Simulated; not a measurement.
# What PBE and CCSDTQ cost for GaAlHO

GaAlHO has 4 atoms, and is taken here with a charge of +1 and with spin multiplicity 5, which need not be its ground state. A run at the CCSDTQ/STO-3G level (33 basis functions) took 35 s, on 1 thread of an Arm Neoverse V2. Every run below took under five minutes.

Neighbour distances: Ga–Al 2.31 Å, Al–O 1.65 Å, O–H 0.95 Å. Single points, run with an electronic-structure code. Hardware for each run: 1 thread of an Arm Neoverse V2.

| Method | Basis | Energy (hartree) | Correlation energy (hartree) | Wall time | Notes |
| --- | --- | --- | --- | --- | --- |
| PBE | cc-pVDZ (64 functions) | −2242.09931 | – | 20 s | unrestricted |
| revPBE | cc-pVDZ (64 functions) | −2242.39554 | – | 20 s | unrestricted |
| r²SCAN | cc-pVDZ (64 functions) | −2242.53438 | – | 49 s | unrestricted; also forces |
| HF | cc-pVDZ (64 functions) | −2240.19491 | – | 2.8 s | unrestricted |
| B3LYP | cc-pVDZ (64 functions) | −2242.65815 | – | 12 s | unrestricted |
| r²SCAN0 | cc-pVDZ (64 functions) | −2242.48668 | – | 31 s | unrestricted |
| ωB97M-V | cc-pVDZ (64 functions) | −2242.43523 | – | 53 s | unrestricted; also forces |
| B2PLYP | cc-pVDZ (64 functions) | −2241.99037 | – | 4.3 s | 20 frozen orbitals; unrestricted |
| MP2 | cc-pVDZ (64 functions) | −2240.42218 | −0.22898 | 9.0 s | 20 frozen orbitals; restricted open-shell; density fitting |
| RPA@PBE | cc-pVDZ (64 functions) | −2240.58210 | −0.47432 | 23 s | 20 frozen orbitals; unrestricted |
| CCSD(T) | cc-pVDZ (64 functions) | −2240.44118 | −0.24628 | 26 s | 20 frozen orbitals; unrestricted; also forces |
| CCSDT(Q) | cc-pVDZ (64 functions) | −2240.44252 | −0.24761 | 66 s | 20 frozen orbitals; unrestricted |
| CCSDTQ | STO-3G (33 functions) | −2214.36287 | −0.07273 | 35 s | 20 frozen orbitals; unrestricted |

No ratio to PBE/cc-pVDZ is drawn for the higher levels, because of different settings or searches for a lower state. CCSDT(Q)/cc-pVDZ lies 1.34 millihartree below CCSD(T)/cc-pVDZ.

The CCSDTQ/STO-3G run was launched with `dft run in.yaml --threads 1 --pin off --events-out ev --progress --plain --max-ram 2393MiB`.

Times are wall-clock times, each measured once on a host shared with other jobs, which makes it rough. The program was a development build of December 2026, and later builds may differ in speed. Unless noted, its times include a search for a lower state from other starts. Results belong to these settings; their convergence is not shown here.
